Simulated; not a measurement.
# How long does r²SCAN take for Cd3ZnTe4?

The system is a periodic cell of composition Cd3ZnTe4. A relaxation of cell and atoms at the r²SCAN level (16 atoms, 4×4×4 k mesh) finished in 11 min, on 8 threads of an Arm Neoverse V2.

Starting cell: 16 atoms, space group P1, edges of 7.822, 7.822 and 9.032 Å, angles of 90°, 106.8° and 99.6°, 32.56 Å³ per atom. Relaxations of cell and atoms, run with an electronic-structure code. Settings: a 4×4×4 k mesh; no spin polarisation.

| Method | Basis | Relaxed volume (Å³/atom) | Gap (eV) | Wall time | Hardware |
| --- | --- | --- | --- | --- | --- |
| PBE | PAW (an earlier set), 420 eV | 34.41 | 0.66 | 5.9 min | 8 threads, AMD EPYC 7R43 (Zen 3) |
| PBEsol | PAW (an earlier set), 420 eV | 32.46 | 0.74 | 5.3 min | 8 threads, AMD EPYC 7R43 (Zen 3) |
| r²SCAN | PAW (an earlier set), 500 eV | 33.44 | 1.26 | 11 min | 8 threads, Arm Neoverse V2 |

No ratio to PBE is drawn for r²SCAN, since the runs differ in hardware and settings.

The r²SCAN run was launched with `dft run input.yaml --threads 8 --pin off --max-ram 22528MiB --backend cpu --events-out ev --progress --plain --runs-dir out`.

Each time is the wall time of a single run on a host shared with other jobs, which makes it rough. The program was a development build of December 2026, and later builds may differ in speed. Gaps are read on the k mesh, which can miss the band edges. Results belong to these settings; their convergence is not shown here.
